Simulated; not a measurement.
# How long does CCSD(T) take for CH4NaSi?

CH4NaSi (SMILES C[Si][NaH-]) has 7 atoms, and is taken here with a charge of −1 and with spin multiplicity 3, which need not be its ground state. A run at the CCSD(T)/def2-SVPD level (94 basis functions) finished in 24 s, on 1 thread of an Arm Neoverse V2. Every run below took under a minute.

Neighbour distances: Na–Si 2.88 Å, Si–C 1.96 Å, Na–H 2.03 Å, C–H 1.11 Å. Single points, run with an electronic-structure code. Settings: unrestricted. Hardware for each run: 1 thread of an Arm Neoverse V2.

| Method | Basis | Energy (hartree) | Correlation energy (hartree) | Wall time | Notes |
| --- | --- | --- | --- | --- | --- |
| PBE0 | def2-TZVPD (151 functions) | −491.98902 | – | 8.4 s | also forces |
| MP2 | def2-TZVPPD (188 functions) | −491.41430 | −0.46626 | 5.4 s | 7 frozen orbitals |
| CCSD(T) | def2-SVPD (94 functions) | −491.05875 | −0.31170 | 24 s | 7 frozen orbitals |

No ratio to PBE0/def2-TZVPD is drawn for MP2/def2-TZVPPD or CCSD(T)/def2-SVPD, since the runs differ in settings.

Another geometry was used too. Neighbour distances: Na–Si 2.69 Å, Si–C 1.91 Å, Na–H 1.74 Å, C–H 1.09 to 1.10 Å. Single point, computed with an electronic-structure code. Settings: def2-SVPD (94 functions); unrestricted; no search from other starts. r²SCAN-D4 took 5.7 s on 1 thread of an Arm Neoverse V2. Result: energy −491.96479 hartree.

The CCSD(T)/def2-SVPD run was launched with `dft run input.yaml --threads 1 --pin off --max-ram 2610MiB --events-out events.jsonl --progress --plain --runs-dir runs`.

Each time is the wall time of a single run on a host shared with other jobs, which makes it rough. The program was a development build of December 2026, and later builds may differ in speed. Unless noted, its times include a search for a lower state from other starts. The results hold for the settings shown, and need not be converged.
